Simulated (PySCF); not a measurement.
# What CAM-B3LYP and PBE0 cost for C7H10O2

C7H10O2 (SMILES CC(C)C1=CCC(=O)O1) has 19 atoms, and is taken here as neutral and with spin multiplicity 1. An NMR calculation at the PBE0/pcSseg-1 level (203 basis functions) finished in 89 s in PySCF, on 1 thread of an Intel Xeon at 2.5 GHz. Every run below took under five minutes.

Neighbour distances: C–O 1.19 to 1.38 Å, C–C 1.34 to 1.53 Å, C–H 1.09 to 1.10 Å. TDDFT calculation with polarisability, computed with PySCF 2.14.0 (with in-house routines). Settings: def2-SVPD (266 functions); density fitting; continuum solvent, cyclohexane. CAM-B3LYP (6 singlets) took 2.3 min on 1 thread of an Intel Xeon at 2.5 GHz. Result: lowest singlet excitation 5.73 eV, HOMO–LUMO gap 9.01 eV.

The geometry is the same as above. NMR calculation, computed with PySCF 2.14.0 (with in-house routines). Settings: pcSseg-1 (203 functions); density fitting; continuum solvent, cyclohexane. PBE0 took 89 s on 1 thread of an Intel Xeon at 2.5 GHz. Result: mean C shielding 104.1 ppm, mean H shielding 29.17 ppm, HOMO–LUMO gap 6.62 eV.

Times are wall-clock times, each measured once on a host shared with other jobs, which makes it rough. Results belong to these settings; their convergence is not shown here.
